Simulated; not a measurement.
# Al2P2: results and run times by method

Al2P2 has 4 atoms, and is taken here with a charge of +1 and with spin multiplicity 2. A run at the CCSD(T)/def2-TZVPP level (168 basis functions) finished in 31 s, on 4 threads of an Arm Neoverse V1, building on an earlier run. Every run below took under a minute.

Neighbour distances: Al–P 2.30 Å, Al–Al 2.44 Å. Single points, computed with an electronic-structure code. Settings: unrestricted; no search from other starts; started from an earlier run. Each run used 4 threads of an Arm Neoverse V1.

| Method | Basis | Energy (hartree) | Correlation energy (hartree) | Wall time | Notes |
| --- | --- | --- | --- | --- | --- |
| PBE-D4 | def2-TZVP (148 functions) | −1166.74144 | – | 2.0 s | also forces |
| r²SCAN-D4 | def2-TZVP (148 functions) | −1167.20320 | – | 5.5 s |  |
| PBE0-D4 | def2-TZVP (148 functions) | −1166.82682 | – | 3.0 s |  |
| r²SCAN0-D4 | def2-TZVP (148 functions) | −1167.17767 | – | 8.5 s |  |
| B2PLYP | def2-TZVP (148 functions) | −1166.82219 | – | 6.0 s | 20 frozen orbitals |
| CCSD(T) | def2-TZVPP (168 functions) | −1165.50708 | −0.44178 | 31 s | 20 frozen orbitals |

No ratio to PBE-D4/def2-TZVP is drawn for the higher levels, since the runs differ in settings. ⟨S²⟩ of the unrestricted determinant reaches 0.97, against 0.75 for a pure spin state.

The CCSD(T)/def2-TZVPP run was launched with `dft run in.yaml --threads 4 --pin off --events-out ev --progress --plain --max-ram 3916MiB`.

Times are wall-clock times, each measured once on a host shared with other jobs, which makes it rough. The times of the program are those of a development build of December 2026. Results belong to these settings; their convergence is not shown here.
